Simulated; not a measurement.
# Timings for NaGePNH5: HF and r²SCAN

NaGePNH5 has 9 atoms, and is taken here as neutral and with spin multiplicity 1. A run at the r²SCAN-D4/def2-SVP level (104 basis functions) took 3.9 s, on 2 threads of an Intel Xeon at 2.5 GHz (Skylake/Cascade Lake). Every run below took under ten seconds.

Neighbour distances include: Na–Ge 2.67 Å, Ge–N 1.98 Å, Na–P 2.73 Å, P–N 1.63 Å. Single points, run with an electronic-structure code. Each run used 2 threads of an Intel Xeon at 2.5 GHz (Skylake/Cascade Lake).

| Method | Basis | Energy (hartree) | Wall time | Notes |
| --- | --- | --- | --- | --- |
| r²SCAN-D4 | def2-SVP (104 functions) | −2637.84773 | 3.9 s | no search from other starts |
| HF | STO-3G (46 functions) | −2605.15865 | 0.57 s |  |

No cost ratio is given, since the runs differ in settings.

The r²SCAN-D4/def2-SVP run was launched with `dft run input.yaml --threads 2 --pin off --max-ram 4350MiB --events-out events.jsonl --progress --plain --runs-dir runs`.

Each time is the wall time of a single run on a host shared with other jobs, which makes it rough. The program was a development build of December 2026, and later builds may differ in speed. Unless noted, its times include a search for a lower state from other starts. Results belong to these settings; their convergence is not shown here.
